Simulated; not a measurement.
# The cost of calculations on Be2Te3

Be2Te3 has 5 atoms, and is taken here as neutral and with spin multiplicity 1. A run at the CCSD(T)/def2-TZVPP level (188 basis functions) needed 2.3 min, on 4 threads of an Arm Neoverse V2, building on an earlier run. Every run below took under five minutes.

Neighbour distances: Te–Te 2.81 Å, Be–Te 2.25 Å. Single points, run with an electronic-structure code. Settings: no search from other starts. Each one ran with 4 threads of an Arm Neoverse V2.

| Method | Basis | Energy (hartree) | Correlation energy (hartree) | HOMO–LUMO gap (eV) | Dipole (D) | Wall time | Notes |
| --- | --- | --- | --- | --- | --- | --- | --- |
| PBE-D4 | def2-TZVP (188 functions) | −833.65869 | – | 1.65 | – | 1.6 s | core potential; started from an earlier run |
| r²SCAN-D4 | def2-TZVP (188 functions) | −834.02902 | – | 1.94 | – | 3.5 s | core potential; started from an earlier run |
| HF | STO-3G (91 functions) | −19670.54437 | – | 9.34 | – | 0.80 s |  |
| BHLYP-D4 | def2-TZVP (188 functions) | −833.56406 | – | 4.86 | – | 3.6 s | core potential; started from an earlier run |
| PBE0-D4 | def2-TZVP (188 functions) | −833.72386 | – | 3.29 | 0.79 | 4.0 s | core potential; started from an earlier run; also forces |
| PBE-QIDH | def2-TZVP (188 functions) | −833.23275 | – | – | – | 6.0 s | 12 frozen orbitals; core potential; started from an earlier run |
| MP2 | def2-TZVP (188 functions) | −831.95152 | −1.50297 | – | – | 2.9 s | 12 frozen orbitals; core potential; started from an earlier run |
| RPA@PBE | def2-TZVP (188 functions) | −832.35494 | −1.95541 | – | – | 5.5 s | 12 frozen orbitals; core potential; started from an earlier run |
| CCSD(T) | def2-TZVPP (188 functions) | −831.92215 | −1.47360 | – | – | 2.3 min | 12 frozen orbitals; core potential; started from an earlier run |

No ratio to PBE-D4/def2-TZVP is drawn for the higher levels, because of different settings or a start from an earlier run.

The CCSD(T)/def2-TZVPP run was launched with `dft run in.yaml --threads 4 --pin off --events-out ev --progress --plain --max-ram 4787MiB`.

Each time is the wall time of a single run on a shared host, where other jobs can slow it. The program was a development build of December 2026, and later builds may differ in speed. The results hold for the settings shown, and need not be converged.
